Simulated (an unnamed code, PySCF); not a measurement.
# What CCSD(T) cost for VHSOF2

VHSOF2 (SMILES [OH][V]([F])([F])=[S]) has 6 atoms, and is taken here as neutral and with spin multiplicity 1. A run at the CCSD(T)/def2-TZVPP level (213 basis functions) needed 89 s in the unnamed code, on 4 threads of an Arm Neoverse V1.

Neighbour distances: V–S 1.99 Å, V–F 1.72 Å, V–O 1.73 Å, O–H 0.96 Å. Single points, run with the unnamed code. Each run used 4 threads of an Arm Neoverse V1.

| Method | Basis | Energy (hartree) | Correlation energy (hartree) | HOMO–LUMO gap (eV) | Dipole (D) | Wall time | Notes |
| --- | --- | --- | --- | --- | --- | --- | --- |
| LDA | def2-TZVPP (213 functions) | −1612.79340 | – | 2.86 | – | 1.2 s |  |
| revPBE-D4 | def2-TZVPP (213 functions) | −1617.82658 | – | 2.91 | – | 2.1 s |  |
| B97M-V | def2-TZVPP (213 functions) | −1617.62129 | – | 3.20 | – | 9.5 s |  |
| r²SCAN-D4 | def2-TZVPP (213 functions) | −1617.90038 | – | 3.15 | 2.36 | 6.0 s | also forces |
| HSE06-D4 | def2-TZVPP (213 functions) | −1617.38484 | – | 4.17 | – | 5.5 s |  |
| LC-ωPBE | def2-TZVPP (213 functions) | −1617.55329 | – | 9.74 | – | 3.1 s |  |
| PBE0-D4 | def2-TZVPP (213 functions) | −1617.41089 | – | 4.96 | – | 4.1 s |  |
| PBE-QIDH | def2-TZVPP (213 functions) | −1617.18475 | – | – | – | 7.0 s | 13 frozen orbitals |
| MP2 | def2-QZVPP (364 functions) | −1616.64297 | −1.69479 | – | – | 1.8 min | 13 frozen orbitals |
| RPA@PBE | def2-TZVPP (213 functions) | −1617.03986 | −2.26291 | – | – | 5.0 s | 13 frozen orbitals |
| CCSD(T) | def2-TZVPP (213 functions) | −1616.49557 | −1.58904 | – | – | 89 s | 13 frozen orbitals |

On like hardware and at like settings, PBE-QIDH/def2-TZVPP took about 5.8 times as long as LDA/def2-TZVPP, RPA@PBE/def2-TZVPP about 4.1 times and CCSD(T)/def2-TZVPP about 73 times. No ratio to LDA/def2-TZVPP is drawn for r²SCAN-D4/def2-TZVPP or MP2/def2-QZVPP, since the runs differ in settings.

Neighbour distances: V–S 1.99 Å, V–F 1.72 Å, V–O 1.73 Å, O–H 0.96 Å. Single points, computed with PySCF 2.14.0. Settings: cc-pVDZ (108 functions). Each one ran with 1 thread of an Intel Xeon at 2.7 GHz.

| Method | Energy (hartree) | Correlation energy (hartree) | HOMO–LUMO gap (eV) | Dipole (D) | Notes |
| --- | --- | --- | --- | --- | --- |
| PBE | −1617.32178 | – | 2.85 | 2.36 | also forces |
| M06-2X | −1617.70389 | – | 7.21 | 2.78 | also forces |
| CCSD(T) | −1616.03468 | −1.24803 | – | – | 13 frozen orbitals |

The CCSD(T)/def2-TZVPP run was launched with `dft run in.yaml --threads 4 --pin off --events-out ev --progress --plain --max-ram 10444MiB`.

Times are wall-clock times, each measured once on a host shared with other jobs, which makes it rough. The unnamed code was a development build of December 2026, and later builds may differ in speed. Unless noted, its times include a search for a lower state from other starts. Results belong to these settings; their convergence is not shown here.
